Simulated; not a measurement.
# AlSi17N24H at 3 levels of theory: results, times and hardware

The system is a supercell of composition AlSi17N24H with a charge of −1 per cell. A run at the HSE06 level (43 atoms, 1×1×1 shifted k mesh) took 75 s, on 8 threads of an Arm Neoverse V1, building on an earlier run. Every run below took under five minutes.

Cell: 43 atoms, edges of 7.663, 7.663 and 8.778 Å, angles of 90°, 90° and 120°, 10.38 Å³ per atom. Single points with forces, computed with an electronic-structure code. Settings: spin-polarised; total moment held. Each one ran with 8 threads of an Arm Neoverse V1.

| Method | Basis | k mesh | Gap (eV) | Largest force (eV/Å) | Net moment (μB) | Wall time | Notes |
| --- | --- | --- | --- | --- | --- | --- | --- |
| PBE | PAW (an earlier set), 420 eV | 2×2×2 shifted | 1.10 | 0.168 | 1.00 | 21 s | started from an earlier run; also populations, field gradients and analysis of states |
| r²SCAN | PAW (an earlier set), 500 eV | 1×1×1 shifted | 1.94 | 0.222 | 1.00 | 15 s |  |
| HSE06 | PAW (an earlier set), 420 eV | 1×1×1 shifted | 2.66 | 0.271 | 1.00 | 75 s | started from an earlier run; also populations, field gradients and analysis of states |

No ratio to PBE is drawn for r²SCAN or HSE06, since the runs differ in settings.

The HSE06 run was launched with `dft run input.yaml --threads 8 --pin off --max-ram 18841MiB --backend cpu --events-out ev --progress --plain --runs-dir out`.

Each time is the wall time of a single run on a host shared with other jobs, which makes it rough. The program was a development build of December 2026, and later builds may differ in speed. With spin, its times can include a search for a lower state. Gaps lie between the cell's highest filled and lowest empty level on the k mesh. The 1×1×1 mesh is coarse, and a denser one would cost more. Results belong to these settings; their convergence is not shown here.
